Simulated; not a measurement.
The cost of calculations on Te3

Te3 has 3 atoms, and is taken here with a charge of −1 and with spin multiplicity 2. A run at the CCSD(T)/def2-SVPD level (105 basis functions) took 12 s, on 4 threads of an Arm Neoverse V2, building on an earlier run. Every run below took under a minute.

Neighbour distances: Te–Te 2.69 Å. Single points, computed with an electronic-structure code. Settings: unrestricted. Each one ran with 4 threads of an Arm Neoverse V2.

Method     Basis                       Energy (hartree)  Correlation energy (hartree)  Wall time  Notes
BLYP-D4    def2-TZVPD (177 functions)  −804.09252        –                             3.2 s      no search from other starts; core potential; started from an earlier run
PBE-D4     def2-TZVPD (177 functions)  −804.22243        –                             2.5 s      no search from other starts; core potential; started from an earlier run
B97M-V     def2-TZVPD (177 functions)  −804.18720        –                             9.5 s      no search from other starts; core potential; started from an earlier run
r²SCAN-D4  def2-TZVPD (177 functions)  −804.54689        –                             6.0 s      no search from other starts; core potential; started from an earlier run
HF         STO-3G (81 functions)       −19641.41348      –                             3.1 s      no search from other starts
B3LYP-D4   def2-TZVPD (177 functions)  −804.50448        –                             4.6 s      no search from other starts; core potential; started from an earlier run
HSE06-D4   def2-TZVPD (177 functions)  −804.26165        –                             4.1 s      no search from other starts; core potential; started from an earlier run
PBE0-D4    def2-TZVPD (177 functions)  −804.26538        –                             4.1 s      no search from other starts; core potential; started from an earlier run
B2GP-PLYP  def2-SVP (78 functions)     −803.10631        –                             16 s       12 frozen orbitals; core potential; also forces
MP2        def2-TZVPD (177 functions)  −802.51609        −1.38091                      4.7 s      12 frozen orbitals; no search from other starts; core potential; started from an earlier run
RPA@PBE    def2-TZVPD (177 functions)  −802.82968        −1.74148                      7.0 s      12 frozen orbitals; no search from other starts; core potential; started from an earlier run
CCSD(T)    def2-SVPD (105 functions)   −801.51130        −0.40508                      12 s       12 frozen orbitals; no search from other starts; core potential; started from an earlier run

No ratio to PBE-D4/def2-TZVPD is drawn for the higher levels, because of different settings or a start from an earlier run. The highest filled level lies above zero in at least one run, where the extra charge is then held only by the finite basis.

The CCSD(T)/def2-SVPD run was launched with:
    dft run in.yaml --threads 4 --pin off --events-out ev --progress --plain --max-ram 3916MiB

Times are wall-clock times, each measured once on a host shared with other jobs, which makes it rough. The program was a development build of December 2026, and later builds may differ in speed. Unless noted, its times include a search for a lower state from other starts. The results hold for the settings shown, and need not be converged.
